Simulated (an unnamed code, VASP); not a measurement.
How long does r²SCAN take for BaAu2Se2?

The system is a crystal of composition BaAu2Se2. A run at the r²SCAN level (10 atoms, 3×3×3 k mesh) needed 36 s in the unnamed code, on 1 thread of an Arm Neoverse V1.

Starting cell: 10 atoms, space group I4_1/amd, edges of 6.477, 6.477 and 7.936 Å, angles of 65.9°, 65.9° and 90°, 27.19 Å³ per atom. Relaxation of cell and atoms, run with VASP 6.6.1. Settings: plane waves to 500 eV with PAW (Au, Ba_sv, Se); a 5×5×5 k mesh; no spin polarisation; PBE. Result: relaxed volume 31.00 Å³/atom, gap 1.63 eV.

Another cell: 10 atoms, space group I4_1/amd, edges of 6.480, 6.480 and 7.939 Å, angles of 65.9°, 65.9° and 90°, 27.23 Å³ per atom. Single point with forces, stress and fields on a grid, run with the unnamed code. Settings: plane waves to 500 eV with PAW; a 3×3×3 k mesh; no spin polarisation. r²SCAN took 36 s on 1 thread of an Arm Neoverse V1. Result: gap 1.84 eV, pressure 7.1 GPa, largest force 1.459 eV/Å.

The forces show that the atoms are well away from equilibrium.

The r²SCAN run was launched with:
    dft run input.yaml --threads 1 --pin off --max-ram 2560MiB --backend cpu --events-out ev --progress --plain --runs-dir out

Each time is the wall time of a single run on a shared host, where other jobs can slow it. The unnamed code was a development build of December 2026, and later builds may differ in speed. Gaps are read on the k mesh, which can miss the band edges. Results belong to these settings; their convergence is not shown here.
